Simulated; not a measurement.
# Timings for ZnSi11O24: PBE, HSE06 and more

The system is a supercell of composition ZnSi11O24 with a charge of −1 per cell. A run at the HSE06 level (36 atoms, 1×1×1 shifted k mesh) needed 87 s, on 8 threads of an Intel Xeon Platinum 8375C (Ice Lake), building on an earlier run.

Cell: 36 atoms, edges of 7.454, 7.454 and 10.042 Å, angles of 70.3°, 70.3° and 71.4°, 13.36 Å³ per atom. Single points with forces, computed with an electronic-structure code. Settings: a 1×1×1 shifted k mesh; spin-polarised; total moment held. Hardware for each run: 8 threads of an Intel Xeon Platinum 8375C (Ice Lake).

| Method | Basis | Gap (eV) | Largest force (eV/Å) | Net moment (μB) | Wall time | Notes |
| --- | --- | --- | --- | --- | --- | --- |
| PBE | PAW (an earlier set), 550 eV | 0.15 | 0.025 | 1.00 | 8.4 s |  |
| r²SCAN | PAW (an earlier set), 500 eV | 0.24 | 0.418 | 1.00 | 17 s |  |
| HSE06 | PAW (an earlier set), 420 eV | 0.95 | 0.588 | 1.00 | 87 s | started from an earlier run; also populations, field gradients and analysis of states |

No ratio to PBE is drawn for r²SCAN or HSE06, since the runs differ in settings.

The HSE06 run was launched with `dft run input.yaml --threads 8 --pin off --max-ram 19783MiB --backend cpu --events-out ev --progress --plain --runs-dir out`.

Each time is the wall time of a single run on a host shared with other jobs, which makes it rough. The program was a development build of December 2026, and later builds may differ in speed. With spin, its times can include a search for a lower state. Gaps lie between the cell's highest filled and lowest empty level on the k mesh. The 1×1×1 mesh is coarse, and a denser one would cost more. The results hold for the settings shown, and need not be converged.
